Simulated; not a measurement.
# How long does HSE06 take for Hf7PO16?

The system is a supercell of composition Hf7PO16 with a charge of +1 per cell. A run at the HSE06 level (24 atoms, 1×1×1 shifted k mesh) finished in 10 s, on one NVIDIA H100 GPU and 2 threads of an AMD EPYC 7R13 (Zen 3), building on an earlier run. Every run below took under a minute.

Cell: 24 atoms, edges of 7.192, 7.352 and 7.330 Å, angles of 58.7°, 60.8° and 60.5°, 11.41 Å³ per atom. Single points with forces, run with an electronic-structure code. Settings: a 1×1×1 shifted k mesh; no spin polarisation. Each run used one NVIDIA H100 GPU and 2 threads of an AMD EPYC 7R13 (Zen 3).
- PBE (plane waves to 550 eV with PAW (an earlier set)): 3.1 s; gap 4.33 eV, largest force 0.021 eV/Å
- r²SCAN (plane waves to 500 eV with PAW (an earlier set)): 6.2 s; gap 4.84 eV, largest force 0.401 eV/Å
- HSE06 (plane waves to 420 eV with PAW (an earlier set); started from an earlier run; also populations and analysis of states): 10 s; gap 6.03 eV, largest force 0.606 eV/Å

No ratio to PBE is drawn for r²SCAN or HSE06, since the runs differ in settings.

Times are wall-clock times, each measured once on a shared host, where other jobs can slow it. Other jobs may have used the GPU too. The times of the program are those of a development build of December 2026. Gaps lie between the cell's highest filled and lowest empty level on the k mesh. The 1×1×1 mesh is coarse, and a denser one would cost more. The results hold for the settings shown, and need not be converged.
